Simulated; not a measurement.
The cost of calculations on C22H22N4S4Si2

C22H22N4S4Si2 (SMILES C[Si](C)(C)C#Cc1cnc(-c2cnc(-c3cnc(-c4cnc(C#C[Si](C)(C)C)s4)s3)s2)s1) has 54 atoms, and is taken here as neutral and with spin multiplicity 3, which need not be its ground state. A run at the PBE0-D4/def2-SVP level (582 basis functions) needed 9.6 s, on one NVIDIA H100 GPU and 2 threads of an AMD EPYC 7R13 (Zen 3). Every run below took under ten seconds.

Neighbour distances include: C–S 1.73 to 1.77 Å, Si–C 1.85 to 1.88 Å, C–N 1.32 to 1.35 Å, C–C 1.23 to 1.44 Å. Single points, computed with an electronic-structure code. Settings: def2-SVP (582 functions); unrestricted; no search from other starts; density fitting. Each one ran with one NVIDIA H100 GPU and 2 threads of an AMD EPYC 7R13 (Zen 3).

Method   Energy (hartree)  Wall time  Notes
PBE-D4   −3238.60199       7.0 s      started from an earlier run
PBE0-D4  −3238.83182       9.6 s

No ratio is drawn from the two times, since the runs differ in settings.

The PBE0-D4 run was launched with:
    dft run in.yaml --threads 2 --pin off --events-out ev --progress --plain --max-ram 20480MiB --backend cuda --devices 0, --max-vram 18GiB

Each time is the wall time of a single run on a host shared with other jobs, which makes it rough. Other jobs may have used the GPU too. The times of the program are those of a development build of December 2026. The results hold for the settings shown, and need not be converged.
